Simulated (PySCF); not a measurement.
The cost of calculations on CH9NP2Si

CH9NP2Si (SMILES CN[SiH](P)P) has 14 atoms, and is taken here as neutral and with spin multiplicity 1. A run at the CCSD(T)/6-31G** level (127 basis functions) finished in 3.5 min in PySCF, on 1 thread of an Intel Xeon at 2.7 GHz.

Neighbour distances include: Si–P 2.26 Å, Si–N 1.72 Å, C–N 1.44 Å, P–H 1.38 Å. Single points, run with PySCF 2.14.0. Each run used 1 thread of an Intel Xeon at 2.7 GHz.

Method   Basis                     Energy (hartree)  Correlation energy (hartree)  HOMO–LUMO gap (eV)  Dipole (D)  Wall time  Notes
HF       def2-SVP (127 functions)  −1067.60936       –                             12.91               0.60        29 s       also forces
B3LYP    6-31G* (105 functions)    −1070.48617       –                             6.45                0.52        92 s       Cartesian functions; also forces
M06-2X   def2-SVP (127 functions)  −1070.00206       –                             8.85                0.59        2.0 min    also forces
PBE0     def2-SVP (127 functions)  −1069.61674       –                             6.97                0.57        1.7 min    also forces
MP2      STO-3G (46 functions)     −1056.04619       −0.20123                      –                   –           9.0 s      17 frozen orbitals; also forces
CCSD(T)  6-31G** (127 functions)   −1068.67085       −0.73085                      –                   –           3.5 min    17 frozen orbitals

On like hardware and at like settings, PBE0/def2-SVP took about 3.4 times as long as HF/def2-SVP. No ratio to HF/def2-SVP is drawn for B3LYP/6-31G*, MP2/STO-3G or CCSD(T)/6-31G**, since the runs differ in settings.

The CCSD(T)/6-31G** run was launched with:
    OMP_NUM_THREADS=1 python job.py

Times are wall-clock times, each measured once on a shared host, where other jobs can slow it. Results belong to these settings; their convergence is not shown here.
